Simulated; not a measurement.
# The cost of calculations on C4H9GeNO

C4H9GeNO (SMILES C=[CH][GeH2][NH]C(C)=O) has 16 atoms, and is taken here as neutral and with spin multiplicity 1. A run at the CCSD(T)/def2-SVP level (161 basis functions) finished in 71 s, on 4 threads of an Arm Neoverse V1. Every run below took under five minutes.

Neighbour distances include: Ge–N 1.87 Å, Ge–C 1.93 Å, C–O 1.22 Å, C–N 1.36 Å. Single points, computed with an electronic-structure code. Each one ran with 4 threads of an Arm Neoverse V1.

| Method | Basis | Energy (hartree) | Correlation energy (hartree) | Wall time | Notes |
| --- | --- | --- | --- | --- | --- |
| MP2 | def2-TZVPP (360 functions) | −2362.86763 | −1.34812 | 14 s | 15 frozen orbitals |
| CCSD(T) | def2-SVP (161 functions) | −2362.13246 | −1.20655 | 71 s | 15 frozen orbitals |

No cost ratio is given, since the runs differ in settings.

Another geometry was used too. Neighbour distances include: Ge–N 1.87 Å, Ge–C 1.95 Å, C–O 1.22 Å, C–N 1.34 Å. Single point, computed with an electronic-structure code. Settings: def2-SVP (161 functions); no search from other starts. r²SCAN-D4 took 2.5 s on 4 threads of an Arm Neoverse V1. Result: energy −2364.18048 hartree.

The CCSD(T)/def2-SVP run was launched with `dft run input.yaml --threads 4 --pin off --max-ram 7830MiB --events-out events.jsonl --progress --plain --runs-dir runs`.

Times are wall-clock times, each measured once on a shared host, where other jobs can slow it. The program was a development build of December 2026, and later builds may differ in speed. Unless noted, its times include a search for a lower state from other starts. The results hold for the settings shown, and need not be converged.
